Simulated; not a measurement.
# What r²SCAN and CCSD(T) cost for C5H4F2N2

C5H4F2N2 (SMILES FCc1cnc(F)cn1) has 13 atoms, and is taken here as neutral and with spin multiplicity 1. A run at the CCSD(T)/def2-SVP level (146 basis functions) finished in 57 s, on 4 threads of an Arm Neoverse V1. Every run below took under a minute.

Neighbour distances: C–F 1.34 to 1.38 Å, C–N 1.32 to 1.35 Å, C–C 1.41 to 1.51 Å, C–H 1.10 to 1.11 Å. Single points, run with an electronic-structure code. Each one ran with 4 threads of an Arm Neoverse V1.
- MP2 (def2-TZVPP, 335 functions; 9 frozen orbitals): 14 s; energy −501.28791 hartree, correlation energy −1.66987 hartree
- CCSD(T) (def2-SVP, 146 functions; 9 frozen orbitals): 57 s; energy −500.44470 hartree, correlation energy −1.41394 hartree

No cost ratio is given, since the runs differ in settings.

Another geometry was used too. Neighbour distances: C–F 1.33 to 1.37 Å, C–N 1.31 to 1.33 Å, C–C 1.39 to 1.50 Å, C–H 1.08 to 1.10 Å. Single point, computed with an electronic-structure code. Settings: def2-SVP (146 functions); no search from other starts. r²SCAN-D4 took 2.5 s on 4 threads of an Arm Neoverse V1. Result: energy −501.48018 hartree.

The CCSD(T)/def2-SVP run was launched with `dft run input.yaml --threads 4 --pin off --max-ram 7830MiB --events-out events.jsonl --progress --plain --runs-dir runs`.

Times are wall-clock times, each measured once on a host shared with other jobs, which makes it rough. The times of the program are those of a development build of December 2026. Unless noted, its times include a search for a lower state from other starts. The results hold for the settings shown, and need not be converged.
